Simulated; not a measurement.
CH7B2O at 2 levels of theory: results, times and hardware

CH7B2O (SMILES BC[OH+]B) has 11 atoms, and is taken here with a charge of +1 and with spin multiplicity 1. A run at the r²SCAN-D4/def2-SVP level (91 basis functions) took 1.9 s, on 1 thread of an Arm Neoverse V2. Every run below took under ten seconds.

Neighbour distances include: C–O 1.47 Å, B–O 1.35 Å, B–C 1.57 Å, O–H 0.97 Å. Single points, computed with an electronic-structure code. Each one ran with 1 thread of an Arm Neoverse V2.

Method     Basis                    Energy (hartree)  Wall time  Notes
r²SCAN-D4  def2-SVP (91 functions)  −166.68564        1.9 s      no search from other starts
HF         STO-3G (27 functions)    −163.88916        0.12 s

No cost ratio is given, since the runs differ in settings.

The r²SCAN-D4/def2-SVP run was launched with:
    dft run input.yaml --threads 1 --pin off --max-ram 2610MiB --events-out events.jsonl --progress --plain --runs-dir runs

Each time is the wall time of a single run on a shared host, where other jobs can slow it. The times of the program are those of a development build of December 2026. Unless noted, its times include a search for a lower state from other starts. The results hold for the settings shown, and need not be converged.
